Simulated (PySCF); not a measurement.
# What B97-2 and PBE0 cost for C2H13As2ClGa2Si

C2H13As2ClGa2Si (SMILES C[Si](C)(Cl)[GaH-]1[AsH2+][GaH2-][AsH2+]1) has 21 atoms, and is taken here as neutral and with spin multiplicity 1. An NMR calculation at the PBE0/pcSseg-1 level (311 basis functions) finished in 2.1 min in PySCF, on 1 thread of an Intel Xeon Platinum 8488C (Sapphire Rapids). Every run below took under five minutes.

Neighbour distances include: Ga–As 2.48 to 2.55 Å, Ga–Si 2.42 Å, Si–Cl 2.03 Å, Si–C 1.93 Å. NMR calculations with field gradients, computed with PySCF 2.14.0 (with in-house routines). Settings: density fitting. Each run used 1 thread of an Intel Xeon Platinum 8488C (Sapphire Rapids).

| Method | Basis | Mean C shielding (ppm) | Mean H shielding (ppm) | HOMO–LUMO gap (eV) | Wall time |
| --- | --- | --- | --- | --- | --- |
| B97-2 | cc-pVDZ (237 functions) | 188.8 | 29.21 | 5.58 | 89 s |
| PBE0 | pcSseg-1 (311 functions) | 177.7 | 29.08 | 5.76 | 2.1 min |

No cost ratio is given, since the runs differ in settings.

Times are wall-clock times, each measured once on a host shared with other jobs, which makes it rough. The results hold for the settings shown, and need not be converged.
